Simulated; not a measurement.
# How long does r²SCAN take for AlSiH2O2Cl?

AlSiH2O2Cl has 7 atoms, and is taken here as neutral and with spin multiplicity 1. A run at the r²SCAN-D4/def2-SVP level (92 basis functions) took 6.0 s, on 1 thread of an AMD EPYC (Zen 3).

Neighbour distances include: Al–Cl 2.05 Å, Al–Si 2.37 Å, Si–O 1.60 Å, Al–O 1.94 Å. No bond of normal length joins AlSiOCl and H2O, which come within 2.64 Å. Single points, computed with an electronic-structure code. Hardware for each run: 1 thread of an AMD EPYC (Zen 3).
- r²SCAN-D4 (def2-SVP, 92 functions; no search from other starts): 6.0 s; energy −1143.26351 hartree
- HF (STO-3G, 39 functions): 0.87 s; energy −1128.03362 hartree

No cost ratio is given, since the runs differ in settings.

The r²SCAN-D4/def2-SVP run was launched with `dft run input.yaml --threads 1 --pin off --max-ram 2610MiB --events-out events.jsonl --progress --plain --runs-dir runs`.

Each time is the wall time of a single run on a shared host, where other jobs can slow it. The program was a development build of December 2026, and later builds may differ in speed. Unless noted, its times include a search for a lower state from other starts. Results belong to these settings; their convergence is not shown here.
